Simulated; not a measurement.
# C3H7BZn at 2 levels of theory: results, times and hardware

C3H7BZn has 12 atoms, and is taken here as neutral and with spin multiplicity 1. A run at the r²SCAN-D4/def2-SVP level (122 basis functions) took 2.3 s, on 2 threads of an Arm Neoverse V2. Every run below took under ten seconds.

Neighbour distances include: Zn–C 2.34 Å, C–C 1.37 to 1.51 Å, B–C 1.52 Å, C–H 1.09 Å. Single points, run with an electronic-structure code. Hardware for each run: 2 threads of an Arm Neoverse V2.

| Method | Basis | Energy (hartree) | Wall time | Notes |
| --- | --- | --- | --- | --- |
| r²SCAN-D4 | def2-SVP (122 functions) | −1922.23680 | 2.3 s | no search from other starts |
| HF | STO-3G (45 functions) | −1897.78067 | 1.2 s |  |

No cost ratio is given, since the runs differ in settings.

The r²SCAN-D4/def2-SVP run was launched with `dft run input.yaml --threads 2 --pin off --max-ram 4350MiB --events-out events.jsonl --progress --plain --runs-dir runs`.

Each time is the wall time of a single run on a host shared with other jobs, which makes it rough. The times of the program are those of a development build of December 2026. Unless noted, its times include a search for a lower state from other starts. Results belong to these settings; their convergence is not shown here.
